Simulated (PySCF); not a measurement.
# C4H4Gd: results and run times by method

C4H4Gd has 9 atoms, and is taken here with a charge of +1 and with spin multiplicity 1. A run at the B3LYP level (109 basis functions) took 5.5 s in PySCF, on 2 threads of an Arm Neoverse V2, building on an earlier run.

Neighbour distances: Gd–C 2.43 Å, C–C 1.46 Å, C–H 1.09 Å. Single points with forces, computed with PySCF 2.14.0. Settings: Gd lcecp-1-SVP with ECP53, C def2-SVP, H def2-SVP (109 functions); density fitting; 7 f electrons in the core, outside the multiplicity; started from an earlier run. Each one ran with 2 threads of an Arm Neoverse V2.

| Method | Energy (hartree) | HOMO–LUMO gap (eV) | Wall time |
| --- | --- | --- | --- |
| revPBE | −190.30852 | 1.64 | 6.1 s |
| HF | −188.82601 | 7.05 | 2.6 s |
| B3LYP | −190.30537 | 2.68 | 5.5 s |
| PBE0 | −190.11211 | 3.26 | 5.5 s |

No ratio to revPBE is drawn for B3LYP or PBE0, because of a start from an earlier run.

The B3LYP run was launched with `OMP_NUM_THREADS=2 python run.py`.

Each time is the wall time of a single run on a host shared with other jobs, which makes it rough. Results belong to these settings; their convergence is not shown here.
